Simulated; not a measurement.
# What PBE and r²SCAN cost for AlSI

The system is a crystal of composition AlSI. A run at the r²SCAN level (6 atoms, 8×4×6 k mesh) took 60 s, on 1 thread of an Arm Neoverse V2. Every run below took under five minutes.

Cell: 6 atoms, space group Pmn2_1, edges of 3.634, 9.246 and 5.914 Å, angles of 90°, 33.12 Å³ per atom. Single points with forces and stress, run with an electronic-structure code. Settings: an 8×4×6 k mesh; no spin polarisation. Hardware for each run: 1 thread of an Arm Neoverse V2.
- PBE (plane waves to 420 eV with PAW; also bands on a path, DOS, Bader charges, populations and fields on a grid): 3.9 min; gap 2.30 eV, pressure 0.0 GPa, largest force 0.002 eV/Å
- r²SCAN (plane waves to 500 eV with PAW): 60 s; gap 2.73 eV, pressure −0.9 GPa, largest force 0.124 eV/Å

No cost ratio is given, since the runs differ in settings.

The r²SCAN run was launched with `dft run input.yaml --threads 1 --pin off --max-ram 2560MiB --backend cpu --events-out ev --progress --plain --runs-dir out`.

Times are wall-clock times, each measured once on a host shared with other jobs, which makes it rough. The times of the program are those of a development build of December 2026. Gaps are read on the k mesh, which can miss the band edges. Results belong to these settings; their convergence is not shown here.
